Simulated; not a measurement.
# What HF and r²SCAN cost for AlBSi2H7

AlBSi2H7 has 11 atoms, and is taken here with a charge of +1 and with spin multiplicity 1. A run at the r²SCAN-D4/def2-SVP level (103 basis functions) finished in 3.6 s, on 1 thread of an Intel Xeon Platinum 8259CL (Cascade Lake).

Neighbour distances include: Si–Si 2.37 Å, B–Si 1.88 Å, Al–B 2.16 Å, Si–H 1.47 Å. Single points, run with an electronic-structure code. Each run used 1 thread of an Intel Xeon Platinum 8259CL (Cascade Lake).

| Method | Basis | Energy (hartree) | HOMO–LUMO gap (eV) | Wall time | Notes |
| --- | --- | --- | --- | --- | --- |
| r²SCAN-D4 | def2-SVP (103 functions) | −849.70704 | 1.62 | 3.6 s | no search from other starts |
| HF | STO-3G (39 functions) | −838.40492 | – | 0.36 s |  |

No ratio is drawn from the two times, since the runs differ in settings.

The r²SCAN-D4/def2-SVP run was launched with `dft run input.yaml --threads 1 --pin off --max-ram 2610MiB --events-out events.jsonl --progress --plain --runs-dir runs`.

Each time is the wall time of a single run on a host shared with other jobs, which makes it rough. The times of the program are those of a development build of December 2026. Unless noted, its times include a search for a lower state from other starts. The results hold for the settings shown, and need not be converged.
